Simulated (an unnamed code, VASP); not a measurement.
# The cost of calculations on Sn11Ge5

The system is an interface cell of composition Sn11Ge5. A run at the HSE06 level (16 atoms, 4×4×1 k mesh) took 18 s in the unnamed code, on one NVIDIA GB200 GPU and 8 threads of an Arm Neoverse V2.

Cell: 16 atoms, edges of 4.624, 4.624 and 23.837 Å, angles of 90°. Single point with forces, populations and analysis of states, run with the unnamed code. Settings: plane waves to 420 eV with PAW; a 4×4×1 k mesh; no spin polarisation. HSE06 took 18 s on one NVIDIA GB200 GPU and 8 threads of an Arm Neoverse V2. Result: no gap, largest force 0.079 eV/Å.

The cell is the same as above. Single point with forces and stress, computed with VASP 6.6.1. Settings: plane waves to 410 eV with PAW (Ge_d, Sn_d); a 6×6×1 k mesh; no spin polarisation; PBEsol. Result: no gap, largest force 0.009 eV/Å.

The HSE06 run was launched with `dft run in.yaml --threads 8 --pin off --max-ram 118750MiB --runs-dir r --events-out ev --progress --plain --backend cuda --devices 0, --max-vram 170GiB`.

Each time is the wall time of a single run on a host shared with other jobs, which makes it rough. Other jobs may have used the GPU too. The unnamed code was a development build of December 2026, and later builds may differ in speed. Results belong to these settings; their convergence is not shown here.
